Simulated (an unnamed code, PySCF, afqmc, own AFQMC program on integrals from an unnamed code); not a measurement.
# Timings for GeH3: PBE, CCSDT(Q) and more

GeH3 has 4 atoms, and is taken here with a charge of −1 and with spin multiplicity 1. A run at the CCSDT(Q)/aug-cc-pVTZ level (128 basis functions) took 12 s in the unnamed code, on one NVIDIA H100 GPU and 2 threads of an AMD EPYC 7R13 (Zen 3).

Neighbour distances: Ge–H 1.61 Å. Single points, run with the unnamed code.

| Method | Basis | Energy (hartree) | Correlation energy (hartree) | HOMO–LUMO gap (eV) | Wall time | Hardware | Notes |
| --- | --- | --- | --- | --- | --- | --- | --- |
| PBE | aug-cc-pVTZ (128 functions) | −2078.51836 | – | 2.14 | 4.4 s | 1 × NVIDIA H100 + 2 threads, AMD EPYC 7R13 (Zen 3) |  |
| r²SCAN | aug-cc-pVTZ (128 functions) | −2078.82855 | – | – | 7.0 s | 1 × NVIDIA H100 + 2 threads, AMD EPYC 7R13 (Zen 3) | also forces |
| HF | aug-cc-pVTZ (128 functions) | −2077.12318 | – | – | 1.7 s | 1 thread, AMD EPYC 7R13 (Zen 3) | unrestricted |
| B3LYP | aug-cc-pVTZ (128 functions) | −2078.89883 | – | – | 3.4 s | 1 × NVIDIA H100 + 2 threads, AMD EPYC 7R13 (Zen 3) |  |
| BHLYP | aug-cc-pVTZ (128 functions) | −2078.81580 | – | – | 5.5 s | 1 × NVIDIA H100 + 2 threads, AMD EPYC 7R13 (Zen 3) |  |
| PBE0 | aug-cc-pVTZ (128 functions) | −2078.57348 | – | 3.30 | 7.5 s | 1 × NVIDIA H100 + 2 threads, AMD EPYC 7R13 (Zen 3) | also forces |
| B2PLYP | aug-cc-pVTZ (128 functions) | −2078.42175 | – | – | 6.0 s | 1 × NVIDIA H100 + 2 threads, AMD EPYC 7R13 (Zen 3) | 14 frozen orbitals |
| RPA@PBE | aug-cc-pVTZ (128 functions) | −2077.40627 | −0.30958 | – | 5.5 s | 1 × NVIDIA H100 + 2 threads, AMD EPYC 7R13 (Zen 3) | 14 frozen orbitals |
| CCSD(T) | aug-cc-pVTZ (128 functions) | −2077.30531 | −0.18211 | – | 19 s | 1 thread, AMD EPYC 7R13 (Zen 3) | 14 frozen orbitals; also forces |
| CCSD(T) | def2-QZVPPD (194 functions) | −2077.31206 | −0.18634 | – | 3.3 s | 1 × NVIDIA H100 + 1 thread, AMD EPYC 7R13 (Zen 3) | 14 frozen orbitals |
| BCCD(T) | aug-cc-pVTZ (128 functions) | −2077.30533 | −0.18214 | – | 4.2 s | 1 × NVIDIA H100 + 2 threads, AMD EPYC 7R13 (Zen 3) | 14 frozen orbitals |
| CCSDT(Q) | aug-cc-pVTZ (128 functions) | −2077.30648 | −0.18328 | – | 12 s | 1 × NVIDIA H100 + 2 threads, AMD EPYC 7R13 (Zen 3) | 14 frozen orbitals |
| CCSDTQ | aug-cc-pVDZ (63 functions) | −2077.21128 | −0.16052 | – | 7.0 s | 1 × NVIDIA H100 + 2 threads, AMD EPYC 7R13 (Zen 3) | 14 frozen orbitals |

No ratio to PBE/aug-cc-pVTZ is drawn for the higher levels, because of different hardware or settings or a GPU on a shared host. The highest filled level lies above zero in at least one run, where the extra charge is then held only by the finite basis. CCSDT(Q)/aug-cc-pVTZ lies 1.17 millihartree below CCSD(T)/aug-cc-pVTZ.

The geometry is the same as above. Single points, computed with afqmc (an in-house AFQMC program). Settings: 8 correlated electrons; integrals made beforehand.

| Method | Basis | Energy (hartree) | Hardware | Notes |
| --- | --- | --- | --- | --- |
| AFQMC/HF | aug-cc-pVDZ (63 functions) | −2077.21312 | 1 thread, Arm Neoverse V2 | phaseless, with the HF trial state; statistical error 1.24 millihartree |
| AFQMC/HF | aug-cc-pVTZ (128 functions) | −2077.30774 | 1 × NVIDIA H100 + 2 threads, AMD EPYC 7R13 (Zen 3) | phaseless, with the HF trial state; statistical error 0.81 millihartree |

Another geometry was used too. Neighbour distances: Ge–H 1.75 to 1.76 Å. Single points, computed with PySCF 2.14.0. Settings: STO-3G (21 functions). Hardware for each run: 1 thread of an Arm Neoverse V2.

| Method | Energy (hartree) | Correlation energy (hartree) | HOMO–LUMO gap (eV) | Notes |
| --- | --- | --- | --- | --- |
| PBE | −2054.23513 | – | 3.89 |  |
| r²SCAN | −2054.69495 | – | 4.76 |  |
| B3LYP | −2054.62082 | – | 7.52 |  |
| B2PLYP | −2054.27049 | – | – | 9 frozen orbitals |
| MP2 | −2053.28188 | −0.04522 | – | 9 frozen orbitals |
| CISD | −2053.30317 | −0.06651 | – | 9 frozen orbitals |
| CCSD(T) | −2053.30621 | −0.06955 | – | 9 frozen orbitals |
| CCSDTQ | −2053.30626 | −0.06960 | – | 9 frozen orbitals |

No ratio to PBE is drawn for the higher levels, because of a very short run. The highest filled level lies above zero in at least one run, where the extra charge is then held only by the finite basis.

The geometry is the same as just above. Single points, run with the unnamed code. Settings: STO-3G (21 functions). Each run used 1 thread of an Intel Xeon Platinum 8559C (Emerald Rapids).

| Method | Energy (hartree) | Wall time | Notes |
| --- | --- | --- | --- |
| PBE | −2054.23513 | 0.48 s |  |
| full CI | −2053.30626 | 1.4 s | 9 frozen orbitals |

The CCSDT(Q)/aug-cc-pVTZ run was launched with `dft run in.yaml --threads 2 --pin off --events-out ev --progress --plain --max-ram 24576MiB --backend cuda --devices 0, --max-vram 18GiB`.

Times are wall-clock times, each measured once on a shared host, where other jobs can slow it. Other jobs may have used the GPU too. The times of the unnamed code are those of a development build of December 2026. Unless noted, its times include a search for a lower state from other starts. The results hold for the settings shown, and need not be converged.
